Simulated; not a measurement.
# C10H26AlN: results and run times by method

C10H26AlN has 38 atoms, and is taken here as neutral and with spin multiplicity 1. A run at the RPA@PBE/def2-SVP level (302 basis functions) needed 14 s, on 4 threads of an Intel Xeon 6975P-C (Granite Rapids), building on an earlier run. Every run below took under a minute.

Neighbour distances include: Al–N 2.10 Å, Al–C 2.01 Å, C–N 1.51 Å, C–C 1.53 to 1.54 Å. Single points, computed with an electronic-structure code. Settings: no search from other starts. Hardware for each run: 4 threads of an Intel Xeon 6975P-C (Granite Rapids).

| Method | Basis | Energy (hartree) | Correlation energy (hartree) | HOMO–LUMO gap (eV) | Dipole (D) | Wall time | Notes |
| --- | --- | --- | --- | --- | --- | --- | --- |
| PBE-D4 | def2-SVP (302 functions) | −692.78561 | – | 4.52 | – | 4.5 s | started from an earlier run |
| r²SCAN-D4 | def2-TZVP (534 functions) | −693.80987 | – | 4.96 | – | 13 s | started from an earlier run |
| HF | STO-3G (90 functions) | −682.07611 | – | 19.20 | – | 0.80 s |  |
| B3LYP | def2-SVPD (452 functions) | −693.60248 | – | – | 5.48 | 21 s | also forces |
| PBE0-D4 | def2-SVP (302 functions) | −692.90589 | – | 6.65 | – | 8.0 s | started from an earlier run |
| MP2 | def2-SVP (302 functions) | −691.53568 | −1.71908 | – | – | 9.0 s | 16 frozen orbitals; started from an earlier run |
| RPA@PBE | def2-SVP (302 functions) | −692.62622 | −2.89559 | – | – | 14 s | 16 frozen orbitals; started from an earlier run |

No ratio to PBE-D4/def2-SVP is drawn for the higher levels, because of different settings or a start from an earlier run.

The RPA@PBE/def2-SVP run was launched with `dft run in.yaml --threads 4 --pin off --events-out ev --progress --plain --max-ram 6963MiB`.

Times are wall-clock times, each measured once on a host shared with other jobs, which makes it rough. The program was a development build of December 2026, and later builds may differ in speed. Results belong to these settings; their convergence is not shown here.
